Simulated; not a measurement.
# Timings for Li6H5: PBE, PBE0 and more

Li6H5 has 11 atoms, and is taken here with a charge of +1 and with spin multiplicity 3, which need not be its ground state. A run at the PBE0-D4/def2-TZVP level (114 basis functions) needed 1.7 s, on 4 threads of an Arm Neoverse V2. Every run below took under ten seconds.

Neighbour distances: Li–Li 2.47 to 2.86 Å, Li–H 1.81 to 1.98 Å. Single points, computed with an electronic-structure code. Settings: def2-TZVP (114 functions); unrestricted; no search from other starts. Each one ran with 4 threads of an Arm Neoverse V2.

| Method | Energy (hartree) | Wall time | Notes |
| --- | --- | --- | --- |
| PBE-D4 | −47.74271 | 1.5 s | started from an earlier run |
| r²SCAN-D4 | −47.85775 | 2.5 s | started from an earlier run |
| PBE0-D4 | −47.76318 | 1.7 s |  |

No ratio to PBE-D4 is drawn for r²SCAN-D4 or PBE0-D4, because of different settings or a start from an earlier run.

The PBE0-D4 run was launched with `dft run in.yaml --threads 4 --pin off --events-out ev --progress --plain --max-ram 3916MiB`.

Times are wall-clock times, each measured once on a host shared with other jobs, which makes it rough. The program was a development build of December 2026, and later builds may differ in speed. The results hold for the settings shown, and need not be converged.
